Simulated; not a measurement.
# Timings for CH2SZn: PBE, CCSD(T) and more

CH2SZn (SMILES S=[CH][ZnH]) has 5 atoms, and is taken here as neutral and with spin multiplicity 1. A run at the CCSD(T)/def2-TZVPP level (165 basis functions) needed 33 s, on 2 threads of an Arm Neoverse V1. Every run below took under a minute.

Neighbour distances: Zn–C 1.94 Å, C–S 1.62 Å, Zn–H 1.53 Å, C–H 1.09 Å. Single points, run with an electronic-structure code. Settings: def2-TZVPP (165 functions). Hardware for each run: 2 threads of an Arm Neoverse V1.

| Method | Energy (hartree) | Correlation energy (hartree) | HOMO–LUMO gap (eV) | Wall time | Notes |
| --- | --- | --- | --- | --- | --- |
| PBE-D4 | −2216.38391 | – | – | 2.1 s |  |
| r²SCAN-D4 | −2216.80315 | – | – | 4.1 s |  |
| B3LYP-D4 | −2216.94647 | – | – | 2.4 s |  |
| PBE0-D4 | −2216.43205 | – | 3.47 | 2.5 s |  |
| ωB97M-V | −2216.73116 | – | – | 8.5 s |  |
| CCSD(T) | −2215.18599 | −0.85319 | – | 33 s | 15 frozen orbitals |

With matching settings and hardware, r²SCAN-D4 took about 1.9 times as long as PBE-D4, ωB97M-V about 4.1 times and CCSD(T) about 15 times.

The CCSD(T) run was launched with `dft run in.yaml --threads 2 --pin off --events-out ev --progress --plain --max-ram 4352MiB`.

Each time is the wall time of a single run on a host shared with other jobs, which makes it rough. The program was a development build of December 2026, and later builds may differ in speed. Unless noted, its times include a search for a lower state from other starts. The results hold for the settings shown, and need not be converged.
